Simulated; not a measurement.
# What HF and r²SCAN cost for SiH4SO

SiH4SO (SMILES S.[H][O+]=[Si-][H]) has 7 atoms, and is taken here as neutral and with spin multiplicity 1. A run at the r²SCAN-D4/def2-SVP level (70 basis functions) finished in 0.94 s, on 2 threads of an Arm Neoverse V1. Every run below took under ten seconds.

Neighbour distances: Si–O 1.64 Å, S–H 1.32 to 1.35 Å, Si–H 1.48 Å, O–H 0.95 Å. No bond of normal length joins SiH2O and H2S, which come within 2.72 Å. Single points, computed with an electronic-structure code. Each run used 2 threads of an Arm Neoverse V1.

| Method | Basis | Energy (hartree) | Wall time | Notes |
| --- | --- | --- | --- | --- |
| r²SCAN-D4 | def2-SVP (70 functions) | −764.91280 | 0.94 s | no search from other starts |
| HF | STO-3G (27 functions) | −754.86344 | 0.08 s |  |

No cost ratio is given, since the runs differ in settings.

The r²SCAN-D4/def2-SVP run was launched with `dft run input.yaml --threads 2 --pin off --max-ram 4350MiB --events-out events.jsonl --progress --plain --runs-dir runs`.

Each time is the wall time of a single run on a shared host, where other jobs can slow it. The program was a development build of December 2026, and later builds may differ in speed. Unless noted, its times include a search for a lower state from other starts. Results belong to these settings; their convergence is not shown here.
